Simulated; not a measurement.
TlBiTe2: results and run times by method

The system is a crystal of composition TlBiTe2. A run at the G₀W₀@PBE level (4 atoms, 4×4×4 k mesh) took 1.8 min, on one NVIDIA H100 GPU and 2 threads of an AMD EPYC 7R13 (Zen 3). Every run below took under five minutes.

Cell: 4 atoms, space group R-3m, edges of 8.242 Å, angles of 31.9°, 34.66 Å³ per atom. Single points, computed with an electronic-structure code. Settings: no spin polarisation.

Method      Basis        k mesh  Gap (eV)  Pressure (GPa)  Largest force (eV/Å)  Wall time  Hardware                                            Notes
PBE         PAW, 420 eV  6×6×6   0.36      1.5             0.037                 7.0 s      2 threads, AMD EPYC 7R13 (Zen 3)                    also forces, stress and bands on a path
r²SCAN      PAW, 500 eV  6×6×6   0.57      0.9             0.014                 11 s       2 threads, AMD EPYC 7R13 (Zen 3)                    also forces, stress, bands on a path and fields on a grid
HF          PAW, 420 eV  4×4×4   4.59      5.4             0.451                 2.1 min    1 × NVIDIA H100 + 2 threads, AMD EPYC 7R13 (Zen 3)  also forces, stress, bands on a path and fields on a grid
HSE06       PAW, 420 eV  4×4×4   0.66      0.4             0.148                 3.0 min    1 × NVIDIA H100 + 2 threads, AMD EPYC 7R13 (Zen 3)  also forces, stress and bands on a path
PBE0        PAW, 420 eV  4×4×4   1.17      0.4             0.168                 2.2 min    1 × NVIDIA H100 + 2 threads, AMD EPYC 7R13 (Zen 3)  also forces, stress, bands on a path and fields on a grid
G₀W₀@HSE06  PAW, 420 eV  4×4×4   0.79      –               –                     3.6 min    1 × NVIDIA H100 + 2 threads, AMD EPYC 7R13 (Zen 3)  1027 empty bands; screening to 220 eV; contour deformation
G₀W₀@PBE    PAW, 420 eV  4×4×4   0.67      –               –                     1.8 min    1 × NVIDIA H100 + 2 threads, AMD EPYC 7R13 (Zen 3)  1027 empty bands; screening to 220 eV; contour deformation
G₀W₀@PBE0   PAW, 420 eV  4×4×4   0.91      –               –                     3.6 min    1 × NVIDIA H100 + 2 threads, AMD EPYC 7R13 (Zen 3)  1027 empty bands; screening to 220 eV; contour deformation

No ratio to PBE is drawn for the higher levels, since the runs differ in hardware or settings. The 0.79 eV of G₀W₀@HSE06 is a quasiparticle gap; its starting point has 0.66 eV.

Starting cell: 4 atoms, space group R-3m, edges of 8.177 Å, angles of 32°, 34.19 Å³ per atom. Relaxations at fixed volume, computed with an electronic-structure code. Settings: a 6×6×6 k mesh; no spin polarisation. Each one ran with 4 threads of an Arm Neoverse V1.

Method     Basis        Gap (eV)  Wall time
LDA        PAW, 420 eV  0.24      10 s
r²SCAN-D4  PAW, 500 eV  0.53      21 s

No ratio is drawn from the two times, since the runs differ in settings.

The r²SCAN-D4 run was launched with:
    dft run input.yaml --threads 4 --pin off --max-ram 8192MiB --backend cpu --events-out ev --progress --plain --runs-dir out

Times are wall-clock times, each measured once on a shared host, where other jobs can slow it. Other jobs may have used the GPU too. The program was a development build of December 2026, and later builds may differ in speed. Gaps are read on the k mesh, which can miss the band edges. The results hold for the settings shown, and need not be converged.
